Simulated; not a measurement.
What PBE and CCSD(T) cost for CuB7

CuB7 has 8 atoms, and is taken here with a charge of −1 and with spin multiplicity 2. A run at the CCSD(T)/def2-SVPD level (174 basis functions) took 3.1 min, on 4 threads of an AMD EPYC 7B13 (Zen 3), building on an earlier run.

Neighbour distances: Cu–B 2.03 to 2.13 Å, B–B 1.54 to 1.78 Å. Single points, computed with an electronic-structure code. Settings: unrestricted; no search from other starts. Each one ran with 4 threads of an AMD EPYC 7B13 (Zen 3).

Method      Basis                       Energy (hartree)  Correlation energy (hartree)  Wall time  Notes
PBE-D4      def2-TZVPD (307 functions)  −1813.84538       –                             19 s       started from an earlier run; also forces
r²SCAN-D4   def2-TZVPD (307 functions)  −1814.22833       –                             16 s       started from an earlier run
HF          STO-3G (53 functions)       −1790.59945       –                             1.8 s
LC-ωPBE     def2-TZVPD (307 functions)  −1813.90164       –                             21 s       started from an earlier run
PBE0-D4     def2-TZVPD (307 functions)  −1813.84433       –                             21 s       started from an earlier run
r²SCAN0-D4  def2-TZVPD (307 functions)  −1814.14164       –                             31 s       started from an earlier run
MP2         def2-TZVPD (307 functions)  −1812.59181       −1.11389                      25 s       16 frozen orbitals; started from an earlier run
CCSD(T)     def2-SVPD (174 functions)   −1812.05197       −0.97647                      3.1 min    16 frozen orbitals; started from an earlier run

No ratio to PBE-D4/def2-TZVPD is drawn for the higher levels, since the runs differ in settings. ⟨S²⟩ of the unrestricted determinant reaches 2.91, against 0.75 for a pure spin state. The T1 diagnostic reaches 0.058, so coupled cluster is less dependable here than usual.

The CCSD(T)/def2-SVPD run was launched with:
    dft run in.yaml --threads 4 --pin off --events-out ev --progress --plain --max-ram 4787MiB

Times are wall-clock times, each measured once on a shared host, where other jobs can slow it. The program was a development build of December 2026, and later builds may differ in speed. Results belong to these settings; their convergence is not shown here.
